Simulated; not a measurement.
# ZrBr2F2: results and run times by method

ZrBr2F2 has 5 atoms, and is taken here with a charge of +1 and with spin multiplicity 2. A run at the PBE0/def2-TZVPD level (234 basis functions) needed 77 s, on 2 threads of an Intel Xeon Platinum 8259CL (Cascade Lake).

Neighbour distances: Zr–Br 2.48 Å, Zr–F 1.88 Å. Single point, run with an electronic-structure code. Settings: def2-TZVPD (234 functions); unrestricted; core potential. PBE0 took 77 s on 2 threads of an Intel Xeon Platinum 8259CL (Cascade Lake). Result: energy −5394.27681 hartree.

Neighbour distances: Zr–Br 2.48 Å, Zr–F 1.88 Å. Single point, run with an electronic-structure code. Settings: x2c-TZVPPall (237 functions); unrestricted. LDA took 98 s on 4 threads of an Intel Xeon at 2.5 GHz. Result: energy −8997.71453 hartree.

The PBE0/def2-TZVPD run was launched with `dft run input.yaml --threads 2 --pin off --max-ram 5220MiB --events-out events.jsonl --progress --plain --runs-dir runs`.

Each time is the wall time of a single run on a host shared with other jobs, which makes it rough. The times of the program are those of a development build of December 2026. Unless noted, its times include a search for a lower state from other starts. Results belong to these settings; their convergence is not shown here.
